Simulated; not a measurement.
# The cost of calculations on BaZn2As2

The system is a crystal of composition BaZn2As2. A run at the HSE06 level (5 atoms, 8×8×8 k mesh) took 8.4 min, on 4 threads of an Intel Xeon Platinum 8259CL (Cascade Lake). Every run below took under ten minutes.

Cell: 5 atoms, space group I4/mmm, edges of 7.416 Å, angles of 147.5°, 147.5° and 46.6°, 23.46 Å³ per atom. Single points with forces, stress, DOS, populations and fields on a grid, run with an electronic-structure code. Settings: no spin polarisation.

| Method | Basis | k mesh | Gap (eV) | Pressure (GPa) | Largest force (eV/Å) | Wall time | Hardware | Notes |
| --- | --- | --- | --- | --- | --- | --- | --- | --- |
| PBE | PAW, 420 eV | 12×12×12 | none | 0.0 | 0.001 | 48 s | 2 threads, AMD EPYC 9B45 (Zen 5) | also bands on a path and Bader charges |
| r²SCAN | PAW, 500 eV | 12×12×12 | none | −1.4 | 0.345 | 72 s | 2 threads, AMD EPYC 9B45 (Zen 5) | also bands on a path and Bader charges |
| HSE06 | PAW, 420 eV | 8×8×8 | 0.25 | −0.7 | 0.183 | 8.4 min | 4 threads, Intel Xeon Platinum 8259CL (Cascade Lake) |  |

No ratio to PBE is drawn for r²SCAN or HSE06, since the runs differ in hardware or settings.

The HSE06 run was launched with `dft run input.yaml --threads 4 --pin off --max-ram 10240MiB --backend cpu --events-out ev --progress --plain --runs-dir out`.

Times are wall-clock times, each measured once on a host shared with other jobs, which makes it rough. The times of the program are those of a development build of December 2026. Gaps are read on the k mesh, which can miss the band edges. Results belong to these settings; their convergence is not shown here.
